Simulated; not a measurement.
BSiHClF2 at 2 levels of theory: results, times and hardware

BSiHClF2 (SMILES FB[Si+](F)Cl) has 6 atoms, and is taken here with a charge of +1 and with spin multiplicity 1. A run at the r²SCAN-D4/def2-SVP level (83 basis functions) took 1.1 s, on 1 thread of an Intel Xeon 6975P-C (Granite Rapids). Every run below took under ten seconds.

Neighbour distances include: Si–Cl 1.93 Å, Si–F 1.59 Å, B–Si 2.00 Å, B–F 1.29 Å. Single points, run with an electronic-structure code. Each run used 1 thread of an Intel Xeon 6975P-C (Granite Rapids).

Method     Basis                    Energy (hartree)  HOMO–LUMO gap (eV)  Wall time  Notes
r²SCAN-D4  def2-SVP (83 functions)  −974.06202        3.81                1.1 s      no search from other starts
HF         STO-3G (34 functions)    −961.09040        –                   0.14 s

No cost ratio is given, since the runs differ in settings.

The r²SCAN-D4/def2-SVP run was launched with:
    dft run input.yaml --threads 1 --pin off --max-ram 2610MiB --events-out events.jsonl --progress --plain --runs-dir runs

Times are wall-clock times, each measured once on a host shared with other jobs, which makes it rough. The program was a development build of December 2026, and later builds may differ in speed. Unless noted, its times include a search for a lower state from other starts. Results belong to these settings; their convergence is not shown here.
